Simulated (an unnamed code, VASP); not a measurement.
# Cs2PdP2: results and run times by method

The system is a crystal of composition Cs2PdP2. A relaxation of cell and atoms at the r²SCAN+rVV10 level (10 atoms, 6×6×6 k mesh) needed 11 min in the unnamed code, on 2 threads of an AMD EPYC 7R13 (Zen 3).

Starting cell: 10 atoms, space group Ibam, edges of 12.050, 12.050 and 7.600 Å, angles of 108.4°, 108.4° and 136.6°, 39.65 Å³ per atom. Relaxation of cell and atoms, run with the unnamed code. Settings: plane waves to 500 eV with PAW; a 6×6×6 k mesh; no spin polarisation. r²SCAN+rVV10 took 11 min on 2 threads of an AMD EPYC 7R13 (Zen 3). Result: relaxed volume 40.29 Å³/atom, no gap.

The cell is the same as at the start above. Single point with forces and stress, computed with VASP 6.6.1. Settings: plane waves to 500 eV with PAW (Cs_sv, P, Pd); a 4×4×4 k mesh; no spin polarisation; PBEsol. Result: no gap, pressure 0.1 GPa, largest force 0.026 eV/Å.

The r²SCAN+rVV10 run was launched with `dft run input.yaml --threads 2 --pin off --max-ram 20275MiB --backend cpu --events-out ev --progress --plain --runs-dir out`.

Times are wall-clock times, each measured once on a shared host, where other jobs can slow it. The unnamed code was a development build of December 2026, and later builds may differ in speed. The results hold for the settings shown, and need not be converged.
